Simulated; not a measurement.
# How long does B3LYP take for GaNH5O2Cl?

GaNH5O2Cl has 10 atoms, and is taken here as neutral and with spin multiplicity 1. A geometry optimisation at the B3LYP-D4/def2-SVP level (117 basis functions) needed 64 s, on 4 threads of an Arm Neoverse V1. Every run below took under five minutes.

Neighbour distances at the start include: Ga–Cl 2.15 Å, Ga–O 1.78 Å, Ga–N 1.90 Å, O–H 0.97 to 0.99 Å. No bond of normal length joins GaNH3OCl and H2O, which come within 2.26 Å. Geometry optimisation, computed with an electronic-structure code. Settings: def2-SVP (117 functions). B3LYP-D4 took 64 s on 4 threads of an Arm Neoverse V1. Result: energy −2592.91562 hartree, dipole 2.60 D.

Neighbour distances at the start include: Ga–Cl 2.15 Å, Ga–O 1.76 Å, Ga–N 1.89 Å, O–H 0.94 to 0.97 Å. No bond of normal length joins GaNH3OCl and H2O, which come within 2.26 Å. Geometry optimisation, run with an electronic-structure code. Settings: def2-SVP (117 functions). HF took 30 s on 2 threads of an Arm Neoverse V1. Result: energy −2589.41976 hartree, dipole 3.56 D.

The B3LYP-D4 run was launched with `dft run input.yaml --threads 4 --pin off --max-ram 5120MiB --backend cpu --events-out ev --progress --plain --runs-dir out`.

Each time is the wall time of a single run on a host shared with other jobs, which makes it rough. The times of the program are those of a development build of December 2026. Unless noted, its times include a search for a lower state from other starts. The results hold for the settings shown, and need not be converged.
